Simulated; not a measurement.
# CHFOSn at 2 levels of theory: results, times and hardware

CHFOSn has 5 atoms, and is taken here as neutral and with spin multiplicity 1. A run at the r²SCAN-D4/def2-SVP level (73 basis functions) needed 1.4 s, on 1 thread of an Intel Xeon Platinum 8375C (Ice Lake). Every run below took under ten seconds.

Neighbour distances: Sn–F 2.07 Å, C–O 1.15 Å, Sn–H 2.10 Å. No bond of normal length joins CO and SnHF, which come within 1.93 Å. Single points, computed with an electronic-structure code. Each run used 1 thread of an Intel Xeon Platinum 8375C (Ice Lake).

| Method | Basis | Energy (hartree) | HOMO–LUMO gap (eV) | Wall time | Notes |
| --- | --- | --- | --- | --- | --- |
| r²SCAN-D4 | def2-SVP (73 functions) | −427.84308 | 3.26 | 1.4 s | no search from other starts; core potential |
| HF | STO-3G (43 functions) | −6173.00428 | – | 0.64 s |  |

No cost ratio is given, since the runs differ in settings.

The r²SCAN-D4/def2-SVP run was launched with `dft run input.yaml --threads 1 --pin off --max-ram 2610MiB --events-out events.jsonl --progress --plain --runs-dir runs`.

Each time is the wall time of a single run on a shared host, where other jobs can slow it. The times of the program are those of a development build of December 2026. Unless noted, its times include a search for a lower state from other starts. The results hold for the settings shown, and need not be converged.
